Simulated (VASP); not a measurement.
# What PBE and r²SCAN cost for Cr2PbO3

The system is a crystal of composition Cr2PbO3. A run at the r²SCAN level (6 atoms, 10×10×4 k mesh) finished in 23 min in VASP, with 1 MPI rank on an AMD EPYC (Zen 5).

Cell: 6 atoms, space group P4/mmm, edges of 2.875, 2.875 and 11.346 Å, angles of 90°, 15.63 Å³ per atom. Single points with forces, stress and populations, run with VASP 6.6.1. Settings: a 10×10×4 k mesh; spin-polarised.

| Method | Basis | Gap (eV) | Pressure (GPa) | Largest force (eV/Å) | Net moment (μB) | Wall time | Hardware |
| --- | --- | --- | --- | --- | --- | --- | --- |
| PBE | PAW (Cr_pv, O, Pb_d), 600 eV | none | 0.2 | 0.083 | 5.67 | 7.8 min | 1 MPI rank, Intel Xeon |
| r²SCAN | PAW (Cr_pv, O, Pb_d), 660 eV | none | −0.8 | 0.519 | 6.05 | 23 min | 1 MPI rank, AMD EPYC (Zen 5) |

No ratio is drawn from the two times, since the runs differ in hardware and settings. The time of r²SCAN includes a first step with PBE, which took 5.9 min.

Each step of the r²SCAN run was launched with `mpirun -np 1 vasp_std > vasp.out`.

Each time is the wall time of a single run on a shared host, where other jobs can slow it. Results belong to these settings; their convergence is not shown here.
